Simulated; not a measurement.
# The cost of calculations on CH2OSSi

CH2OSSi (SMILES [SiH2]=C1OS1) has 6 atoms, and is taken here as neutral and with spin multiplicity 1. A run at the CCSD(T)/def2-TZVPP level (174 basis functions) needed 31 s, on 2 threads of an Arm Neoverse V2. Every run below took under a minute.

Neighbour distances include: S–O 1.76 Å, C–S 1.73 Å, Si–C 1.75 Å, C–O 1.33 Å. Single points, run with an electronic-structure code. Settings: def2-TZVPP (174 functions). Each run used 2 threads of an Arm Neoverse V2.
- PBE-D4: 1.6 s; energy −801.72174 hartree
- r²SCAN-D4: 3.1 s; energy −802.03961 hartree
- B3LYP-D4: 2.2 s; energy −802.19386 hartree
- PBE0-D4: 2.2 s; energy −801.76374 hartree, HOMO–LUMO gap 3.88 eV
- ωB97M-V: 7.0 s; energy −802.06818 hartree
- CCSD(T) (12 frozen orbitals): 31 s; energy −801.01346 hartree, correlation energy −0.75498 hartree

On like hardware and at like settings, r²SCAN-D4 took about 2.0 times as long as PBE-D4, ωB97M-V about 4.5 times and CCSD(T) about 20 times.

The CCSD(T) run was launched with `dft run in.yaml --threads 2 --pin off --events-out ev --progress --plain --max-ram 4352MiB`.

Each time is the wall time of a single run on a host shared with other jobs, which makes it rough. The program was a development build of December 2026, and later builds may differ in speed. Unless noted, its times include a search for a lower state from other starts. Results belong to these settings; their convergence is not shown here.
